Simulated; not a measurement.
The cost of calculations on Hg3

Hg3 has 3 atoms, and is taken here with a charge of −1 and with spin multiplicity 2. A run at the PBE0/def2-TZVPD level (138 basis functions) needed 14 s, on 4 threads of an Arm Neoverse V2. Every run below took under a minute.

No bond of normal length joins Hg, Hg and Hg, which come within 3.35 Å. Single points, run with an electronic-structure code. Settings: def2-TZVPD (138 functions); unrestricted; core potential. Each run used 4 threads of an Arm Neoverse V2.

Method  Energy (hartree)  Wall time  Notes
PBE     −460.68090        2.4 s      no search from other starts; started from an earlier run
r²SCAN  −460.76819        6.5 s      no search from other starts; started from an earlier run
PBE0    −460.55298        14 s

No ratio to PBE is drawn for r²SCAN or PBE0, because of different settings or a start from an earlier run. The highest filled level lies above zero in at least one run, where the extra charge is then held only by the finite basis.

The PBE0 run was launched with:
    dft run in.yaml --threads 4 --pin off --events-out ev --progress --plain --max-ram 3916MiB

Each time is the wall time of a single run on a host shared with other jobs, which makes it rough. The times of the program are those of a development build of December 2026. Unless noted, its times include a search for a lower state from other starts. Results belong to these settings; their convergence is not shown here.
